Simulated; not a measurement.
What PBE and HSE06 cost for MgSn7O15

The system is a supercell of composition MgSn7O15. A run at the HSE06 level (23 atoms, 1×1×1 shifted k mesh) took 5.9 s, on 8 threads of an AMD EPYC 9R45 (Zen 5).

Cell: 23 atoms, edges of 6.827, 6.827 and 6.476 Å, angles of 90°, 13.12 Å³ per atom. Single points with forces, computed with an electronic-structure code. Settings: no spin polarisation. Hardware for each run: 8 threads of an AMD EPYC 9R45 (Zen 5).

Method  Basis                         k mesh         Gap (eV)  Largest force (eV/Å)  Wall time
LDA     PAW (an earlier set), 420 eV  1×1×1 shifted  1.76      0.311                 0.64 s
PBE     PAW (an earlier set), 420 eV  2×2×2 shifted  1.83      0.052                 1.4 s
r²SCAN  PAW (an earlier set), 500 eV  1×1×1 shifted  2.28      0.343                 1.1 s
HSE06   PAW (an earlier set), 420 eV  1×1×1 shifted  3.39      0.612                 5.9 s

No ratio to PBE is drawn for r²SCAN or HSE06, since the runs differ in settings. From LDA to HSE06 the gap goes from 1.76 to 3.39 eV.

The HSE06 run was launched with:
    dft run input.yaml --threads 8 --pin off --max-ram 18841MiB --backend cpu --events-out ev --progress --plain --runs-dir out

Each time is the wall time of a single run on a shared host, where other jobs can slow it. The program was a development build of December 2026, and later builds may differ in speed. Gaps lie between the cell's highest filled and lowest empty level on the k mesh. The 1×1×1 mesh is coarse, and a denser one would cost more. Results belong to these settings; their convergence is not shown here.
